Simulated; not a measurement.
# Ca31AlF64 at 2 levels of theory: results, times and hardware

The system is a supercell of composition Ca31AlF64 with a charge of +1 per cell. A run at the HSE06 level (96 atoms, 1×1×1 shifted k mesh) took 31 s, on one NVIDIA GB200 GPU and 8 threads of an Arm Neoverse V2. Every run below took under a minute.

Cell: 96 atoms, edges of 10.843 Å, angles of 90°, 13.28 Å³ per atom. Single point with forces, populations and analysis of states, computed with an electronic-structure code. Settings: plane waves to 420 eV with PAW; a 1×1×1 shifted k mesh; no spin polarisation; symmetry off. HSE06 took 31 s on one NVIDIA GB200 GPU and 8 threads of an Arm Neoverse V2. Result: gap 9.78 eV, largest force 0.252 eV/Å.

Starting cell: 96 atoms, edges of 10.843 Å, angles of 90°, 13.28 Å³ per atom. Its atoms' positions may differ from those above. Relaxation of the atoms, run with an electronic-structure code. Further output: populations. Settings: plane waves to 420 eV with PAW; a 1×1×1 shifted k mesh; no spin polarisation; symmetry off. PBEsol took 9.6 s on one NVIDIA GB200 GPU and 8 threads of an Arm Neoverse V2. Result: gap 7.51 eV.

The HSE06 run was launched with `dft run in.yaml --threads 8 --pin off --max-ram 118750MiB --runs-dir r --events-out ev --progress --plain --backend cuda --devices 0, --max-vram 170GiB`.

Each time is the wall time of a single run on a shared host, where other jobs can slow it. Other jobs may have used the GPU too. The program was a development build of December 2026, and later builds may differ in speed. Gaps lie between the cell's highest filled and lowest empty level on the k mesh. Results belong to these settings; their convergence is not shown here.
